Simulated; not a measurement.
# The cost of calculations on Fe2Cu2Ge4O13

The system is a periodic cell of composition Fe2Cu2Ge4O13. A run at the r²SCAN level (42 atoms, 7×4×3 k mesh) needed 10 min, on 4 threads of an Intel Xeon 6975P-C (Granite Rapids).

Cell: 42 atoms, space group P2_1/m, edges of 4.968, 8.709 and 12.198 Å, angles of 90°, 96.1° and 90°, 12.49 Å³ per atom. Single points with forces, stress, populations and field gradients, computed with an electronic-structure code. Settings: a 7×4×3 k mesh; spin-polarised. Hardware for each run: 4 threads of an Intel Xeon 6975P-C (Granite Rapids).

| Method | Basis | Gap (eV) | Pressure (GPa) | Largest force (eV/Å) | Net moment (μB) | Wall time | Notes |
| --- | --- | --- | --- | --- | --- | --- | --- |
| LDA | PAW, 420 eV | 0.16 | −10.1 | 0.603 | 16.07 | 4.9 min | also fields on a grid |
| PBE+U | PAW, 420 eV | 2.06 | 0.8 | 0.382 | 0.00 | 6.3 min | U = 4 eV on Fe, 5 eV on Cu |
| r²SCAN | PAW, 500 eV | 1.63 | −6.3 | – | 0.00 | 10 min |  |

No ratio to PBE+U is drawn for r²SCAN, since the runs differ in settings.

The r²SCAN run was launched with `dft run input.yaml --threads 4 --pin off --max-ram 10240MiB --backend cpu --events-out ev --progress --plain --runs-dir out`.

Each time is the wall time of a single run on a shared host, where other jobs can slow it. The times of the program are those of a development build of December 2026. With spin, its times can include a search for a lower state. Gaps are read on the k mesh, which can miss the band edges. Some runs may not have reached the lowest state. Results belong to these settings; their convergence is not shown here.
